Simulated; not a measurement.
# How long does r²SCANh take for GeH2SF?

GeH2SF has 5 atoms, and is taken here with a charge of +1 and with spin multiplicity 1. A geometry optimisation at the r²SCANh/def2-SVP level (74 basis functions) finished in 30 s, on 2 threads of an Arm Neoverse V1.

Neighbour distances at the start: Ge–S 2.16 Å, Ge–F 1.71 Å, Ge–H 1.54 Å, S–H 1.35 Å. Geometry optimisations, computed with an electronic-structure code. Settings: unrestricted. Each one ran with 2 threads of an Arm Neoverse V1.

| Method | Basis | Energy (hartree) | Wall time |
| --- | --- | --- | --- |
| HF | def2-mTZVP (83 functions) | −2573.29498 | 9.7 s |
| r²SCANh | def2-SVP (74 functions) | −2575.41378 | 30 s |

No cost ratio is given, since the runs differ in settings.

The r²SCANh/def2-SVP run was launched with `dft run input.yaml --threads 2 --pin off --max-ram 3072MiB --backend cpu --events-out ev --progress --plain --runs-dir out`.

Each time is the wall time of a single run on a host shared with other jobs, which makes it rough. The times of the program are those of a development build of December 2026. Unless noted, its times include a search for a lower state from other starts. Results belong to these settings; their convergence is not shown here.
